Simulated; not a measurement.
# The cost of calculations on C2H2F

C2H2F (SMILES C#C.[F-]) has 5 atoms, and is taken here with a charge of −1 and with spin multiplicity 1. A geometry optimisation at the PBE0-D4/def2-TZVPD level (132 basis functions) finished in 11 s, on 2 threads of an Arm Neoverse V2.

Neighbour distances: C–C 1.20 Å, C–H 1.06 to 1.09 Å. No bond of normal length joins C2H2 and F, which come within 1.66 Å. Single points, run with an electronic-structure code. Hardware for each run: 2 threads of an Intel Xeon at 2.7 GHz.

| Method | Basis | Energy (hartree) | Wall time | Notes |
| --- | --- | --- | --- | --- |
| r²SCAN-D4 | def2-SVPD (79 functions) | −176.98750 | 1.1 s | no search from other starts |
| HF | STO-3G (17 functions) | −173.56308 | 0.13 s |  |

No cost ratio is given, since the runs differ in settings.

Neighbour distances at the start: C–C 1.24 Å, C–H 1.08 to 1.25 Å. No bond of normal length joins C2H2 and F, which come within 1.31 Å. Geometry optimisation, run with an electronic-structure code. Settings: def2-TZVPD (132 functions). PBE0-D4 took 11 s on 2 threads of an Arm Neoverse V2. Result: energy −177.09474 hartree.

The PBE0-D4/def2-TZVPD run was launched with `dft run in.yaml --threads 2 --pin off --events-out ev --progress --plain --max-ram 4352MiB`.

Times are wall-clock times, each measured once on a host shared with other jobs, which makes it rough. The times of the program are those of a development build of December 2026. Unless noted, its times include a search for a lower state from other starts. Results belong to these settings; their convergence is not shown here.
